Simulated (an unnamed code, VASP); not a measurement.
SnO2: results and run times by method

The system is a crystal of composition SnO2. A relaxation of cell and atoms at the r²SCAN+rVV10 level (3 atoms, 8×8×8 k mesh) needed 43 s in the unnamed code, on 2 threads of an Intel Xeon at 2.7 GHz.

Starting cell: 3 atoms, space group R-3m, edges of 4.796 Å, angles of 39.1°, 13.17 Å³ per atom. Relaxation of cell and atoms, run with the unnamed code. Settings: plane waves to 500 eV with PAW; an 8×8×8 k mesh; no spin polarisation. r²SCAN+rVV10 took 43 s on 2 threads of an Intel Xeon at 2.7 GHz. Result: relaxed volume 12.43 Å³/atom, gap 2.23 eV.

Starting cell: 12 atoms, space group R3m, edges of 5.825 Å, angles of 67.9°, 13.59 Å³ per atom. Relaxation of cell and atoms, run with VASP 6.6.1. Settings: plane waves to 600 eV with PAW (O, Sn_d); a 6×6×6 k mesh; no spin polarisation; LDA. Result: relaxed volume 12.02 Å³/atom, gap 1.43 eV.

The r²SCAN+rVV10 run was launched with:
    dft run input.yaml --threads 2 --pin off --max-ram 2211MiB --backend cpu --events-out ev --progress --plain --runs-dir out

Times are wall-clock times, each measured once on a host shared with other jobs, which makes it rough. The times of the unnamed code are those of a development build of December 2026. Gaps are read on the k mesh, which can miss the band edges. Results belong to these settings; their convergence is not shown here.
